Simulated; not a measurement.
# The cost of calculations on Au2S

The system is a crystal of composition Au2S. A run at the r²SCAN level (6 atoms, 10×6×4 k mesh) took 80 s, on 1 thread of an Intel Xeon at 2.7 GHz. Every run below took under ten minutes.

Starting cell: 6 atoms, space group Pm, edges of 3.041, 4.831 and 7.867 Å, angles of 90°, 100.4° and 90°, 18.95 Å³ per atom. Relaxation of cell and atoms, computed with an electronic-structure code. Settings: plane waves to 420 eV with PAW; a 10×6×4 k mesh; no spin polarisation. PBE took 5.3 min on 1 thread of an Intel Xeon at 2.7 GHz. Result: relaxed volume 18.66 Å³/atom, no gap.

Another cell: 6 atoms, edges of 2.898, 4.836 and 8.136 Å, angles of 90°, 100.9° and 90°, 18.66 Å³ per atom. Single point with forces and stress, computed with an electronic-structure code. Settings: plane waves to 500 eV with PAW; a 10×6×4 k mesh; no spin polarisation. r²SCAN took 80 s on 1 thread of an Intel Xeon at 2.7 GHz. Result: no gap, pressure −2.4 GPa, largest force 0.113 eV/Å.

The r²SCAN run was launched with `dft run input.yaml --threads 1 --pin off --max-ram 2560MiB --backend cpu --events-out ev --progress --plain --runs-dir out`.

Times are wall-clock times, each measured once on a shared host, where other jobs can slow it. The program was a development build of December 2026, and later builds may differ in speed. Results belong to these settings; their convergence is not shown here.
